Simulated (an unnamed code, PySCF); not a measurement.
# How long does CCSD(T) take for C7H7BO?

C7H7BO (SMILES CC#CBc1ccco1) has 16 atoms, and is taken here as neutral and with spin multiplicity 1. A run at the CCSD(T)/def2-SVP level (161 basis functions) finished in 57 s in the unnamed code, on 4 threads of an Arm Neoverse V1.

Neighbour distances include: C–O 1.34 to 1.38 Å, C–C 1.22 to 1.46 Å, B–C 1.52 to 1.53 Å, C–H 1.09 to 1.10 Å. Single points, run with the unnamed code. Hardware for each run: 4 threads of an Arm Neoverse V1.
- MP2 (def2-TZVPP, 377 functions; 9 frozen orbitals): 13 s; energy −370.19288 hartree, correlation energy −1.42330 hartree
- CCSD(T) (def2-SVP, 161 functions; 9 frozen orbitals): 57 s; energy −369.62814 hartree, correlation energy −1.27099 hartree

No ratio is drawn from the two times, since the runs differ in settings.

Another geometry was used too. Neighbour distances include: C–O 1.33 to 1.36 Å, C–C 1.21 to 1.44 Å, B–C 1.50 to 1.53 Å, C–H 1.07 to 1.09 Å. NMR calculation with field gradients and a triplet excitation, computed with PySCF 2.14.0 (with in-house routines). Settings: pcSseg-1 (188 functions); density fitting; PBE0. Result: mean C shielding 68.2 ppm, mean H shielding 26.59 ppm, HOMO–LUMO gap 4.89 eV.

Neighbour distances include: C–O 1.33 to 1.36 Å, C–C 1.21 to 1.44 Å, B–C 1.50 to 1.53 Å, C–H 1.07 to 1.09 Å. Single point, run with the unnamed code. Settings: def2-SVP (161 functions); no search from other starts. r²SCAN-D4 took 2.1 s on 4 threads of an Arm Neoverse V1. Result: energy −370.47325 hartree.

The CCSD(T)/def2-SVP run was launched with `dft run input.yaml --threads 4 --pin off --max-ram 7830MiB --events-out events.jsonl --progress --plain --runs-dir runs`.

Times are wall-clock times, each measured once on a host shared with other jobs, which makes it rough. The times of the unnamed code are those of a development build of December 2026. Unless noted, its times include a search for a lower state from other starts. Results belong to these settings; their convergence is not shown here.
